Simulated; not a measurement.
# Hf31O63F at 3 levels of theory: results, times and hardware

The system is a supercell of composition Hf31O63F with a charge of −2 per cell. A run at the HSE06 level (95 atoms, 1×1×1 k mesh) finished in 79 s, on one NVIDIA H100 GPU and 4 threads of an AMD EPYC 7R13 (Zen 3), building on an earlier run. Every run below took under five minutes.

Cell: 95 atoms, edges of 10.323, 10.425 and 10.705 Å, angles of 90°, 99.7° and 90°, 11.96 Å³ per atom. Single points with forces, run with an electronic-structure code. Settings: a 1×1×1 k mesh; spin-polarised; total moment held. Hardware for each run: one NVIDIA H100 GPU and 4 threads of an AMD EPYC 7R13 (Zen 3).

| Method | Basis | Gap (eV) | Largest force (eV/Å) | Net moment (μB) | Wall time | Notes |
| --- | --- | --- | --- | --- | --- | --- |
| PBE | PAW (an earlier set), 420 eV | 0.52 | 0.029 | 1.00 | 3.7 s | started from an earlier run |
| r²SCAN | PAW (an earlier set), 500 eV | 1.07 | 0.343 | 1.00 | 12 s |  |
| HSE06 | PAW (an earlier set), 420 eV | 2.33 | 0.623 | 1.00 | 79 s | started from an earlier run; also populations, field gradients and analysis of states |

No ratio to PBE is drawn for r²SCAN or HSE06, since the runs differ in settings. The gap is 1.81 eV wider with HSE06 than with PBE.

Times are wall-clock times, each measured once on a shared host, where other jobs can slow it. Other jobs may have used the GPU too. The program was a development build of December 2026, and later builds may differ in speed. With spin, its times can include a search for a lower state. Gaps lie between the cell's highest filled and lowest empty level on the k mesh. The results hold for the settings shown, and need not be converged.
